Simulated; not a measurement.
# InC62 at 2 levels of theory: results, times and hardware

The system is a supercell of composition InC62 with a charge of +2 per cell. A run at the HSE06 level (63 atoms, 1×1×1 shifted k mesh) finished in 1.8 min, on 7 threads of an Arm Neoverse V2. Every run below took under five minutes.

Cell: 63 atoms, edges of 7.108 Å, angles of 90°, 5.70 Å³ per atom. Single points with forces, populations and analysis of states, computed with an electronic-structure code. Settings: plane waves to 420 eV with PAW; a 1×1×1 shifted k mesh; spin-polarised; symmetry off.

| Method | Largest force (eV/Å) | Wall time | Hardware |
| --- | --- | --- | --- |
| HSE06 | 0.377 | 1.8 min | 7 threads, Arm Neoverse V2 |
| HSE06 | 0.377 | 19 s | 1 × NVIDIA GB300 + 8 threads, Arm Neoverse V2 |

No cost ratio is given, since the runs differ in hardware and settings. At one k point in this cell, the results of HSE06 (CPU) and HSE06 (GPU) may be off.

Starting cell: 63 atoms, edges of 7.108 Å, angles of 90°, 5.70 Å³ per atom. Its atoms' positions may differ from those above. Relaxation of the atoms, computed with an electronic-structure code. Further output: populations. Settings: plane waves to 420 eV with PAW; a 1×1×1 shifted k mesh; spin-polarised; symmetry off. PBEsol took 9.9 s on one NVIDIA GB300 GPU and 8 threads of an Arm Neoverse V2. Result: gap 0.15 eV, net moment 1.00 μB.

The HSE06 (CPU) run was launched with `dft run in.yaml --threads 7 --pin off --max-ram 13300MiB --runs-dir r --events-out ev --progress --plain`.

Times are wall-clock times, each measured once on a host shared with other jobs, which makes it rough. Other jobs may have used the GPU too. The times of the program are those of a development build of December 2026. With spin, its times can include a search for a lower state. Gaps lie between the cell's highest filled and lowest empty level on the k mesh. The 1×1×1 mesh is coarse, and a denser one would cost more. The results hold for the settings shown, and need not be converged.
